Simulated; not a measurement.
# The cost of calculations on Pd2Al

The system is a crystal of composition Pd2Al. A relaxation of cell and atoms at the r²SCAN level (12 atoms, 8×10×6 k mesh) finished in 7.8 min, on 4 threads of an Intel Xeon at 2.5 GHz (Skylake/Cascade Lake).

Starting cell: 12 atoms, space group Pnma, edges of 5.470, 4.097 and 7.880 Å, angles of 90°, 14.71 Å³ per atom. Relaxations of cell and atoms, run with an electronic-structure code. Settings: an 8×10×6 k mesh; no spin polarisation.
- PBE (plane waves to 420 eV with PAW): 80 s on 4 threads of an Intel Xeon Platinum 8488C (Sapphire Rapids); relaxed volume 14.72 Å³/atom, no gap
- r²SCAN (plane waves to 500 eV with PAW): 7.8 min on 4 threads of an Intel Xeon at 2.5 GHz (Skylake/Cascade Lake); relaxed volume 14.34 Å³/atom, no gap

No cost ratio is given, since the runs differ in hardware and settings.

The r²SCAN run was launched with `dft run input.yaml --threads 4 --pin off --max-ram 8192MiB --backend cpu --events-out ev --progress --plain --runs-dir out`.

Each time is the wall time of a single run on a shared host, where other jobs can slow it. The times of the program are those of a development build of December 2026. The results hold for the settings shown, and need not be converged.
